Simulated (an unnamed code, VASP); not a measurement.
Timings for Mn: PBE, r²SCAN and more

The system is a periodic cell of composition Mn. A relaxation of cell and atoms at the r²SCAN level (29 atoms, 3×3×3 k mesh) took 13 min in the unnamed code, on 10 threads of an Intel Xeon Platinum 8259CL (Cascade Lake).

Starting cell: 29 atoms, space group I-43m, edges of 7.621 Å, angles of 109.5°, 11.75 Å³ per atom. Relaxations of cell and atoms, computed with the unnamed code. Further output: fields on a grid. Settings: a 3×3×3 k mesh; spin-polarised.

Method  Basis                      Relaxed volume (Å³/atom)  Gap (eV)  Net moment (μB)  Wall time  Hardware
LDA     PAW (another set), 420 eV  10.16                     none      0.06             2.4 min    8 threads, Intel Xeon 6975P-C (Granite Rapids)
PBE     PAW (another set), 420 eV  11.04                     none      2.04             5.4 min    10 threads, Intel Xeon Platinum 8259CL (Cascade Lake)
r²SCAN  PAW (another set), 500 eV  12.97                     none      3.43             13 min     10 threads, Intel Xeon Platinum 8259CL (Cascade Lake)

No ratio to PBE is drawn for r²SCAN, since the runs differ in settings.

Another cell: 29 atoms, space group I-43m, edges of 8.145 Å, angles of 109.5°, 14.34 Å³ per atom. Single point with forces, stress and populations, computed with VASP 6.6.1. Settings: plane waves to 520 eV with PAW (Mn_pv); a 4×4×4 k mesh; spin-polarised; r²SCAN. Result: no gap, pressure 0.3 GPa, largest force 0.037 eV/Å, net moment 18.78 μB.

The r²SCAN (unnamed code) run was launched with:
    dft run input.yaml --threads 10 --pin off --max-ram 40960MiB --backend cpu --events-out ev --progress --plain --runs-dir out

Each time is the wall time of a single run on a host shared with other jobs, which makes it rough. The unnamed code was a development build of December 2026, and later builds may differ in speed. With spin, its times can include a search for a lower state. Some runs may not have reached the lowest state. Results belong to these settings; their convergence is not shown here.
